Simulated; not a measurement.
# How long does CCSD(T) take for CH4BNa?

CH4BNa has 7 atoms, and is taken here as neutral and with spin multiplicity 1. A run at the CCSD(T)/def2-TZVPP level (150 basis functions) needed 14 s, on 2 threads of an Arm Neoverse V2.

Neighbour distances: Na–B 2.78 Å, B–C 1.51 Å, Na–H 1.93 Å, C–H 1.10 Å. Single points, computed with an electronic-structure code. Settings: def2-TZVPP (150 functions). Each run used 2 threads of an Arm Neoverse V2.

| Method | Energy (hartree) | Correlation energy (hartree) | HOMO–LUMO gap (eV) | Wall time | Notes |
| --- | --- | --- | --- | --- | --- |
| PBE-D4 | −227.30417 | – | – | 7.0 s |  |
| r²SCAN-D4 | −227.44432 | – | – | 14 s |  |
| B3LYP-D4 | −227.56000 | – | – | 1.6 s |  |
| PBE0-D4 | −227.33249 | – | 1.47 | 1.6 s |  |
| ωB97M-V | −227.47061 | – | – | 4.5 s |  |
| CCSD(T) | −227.11578 | −0.49633 | – | 14 s | 3 frozen orbitals |

With matching settings and hardware, r²SCAN-D4 took about 1.9 times as long as PBE-D4, ωB97M-V about 0.64 times and CCSD(T) about 2.0 times. A ratio under one can come from fewer iterations or a quieter host.

The CCSD(T) run was launched with `dft run in.yaml --threads 2 --pin off --events-out ev --progress --plain --max-ram 4352MiB`.

Each time is the wall time of a single run on a host shared with other jobs, which makes it rough. The times of the program are those of a development build of December 2026. Unless noted, its times include a search for a lower state from other starts. Results belong to these settings; their convergence is not shown here.
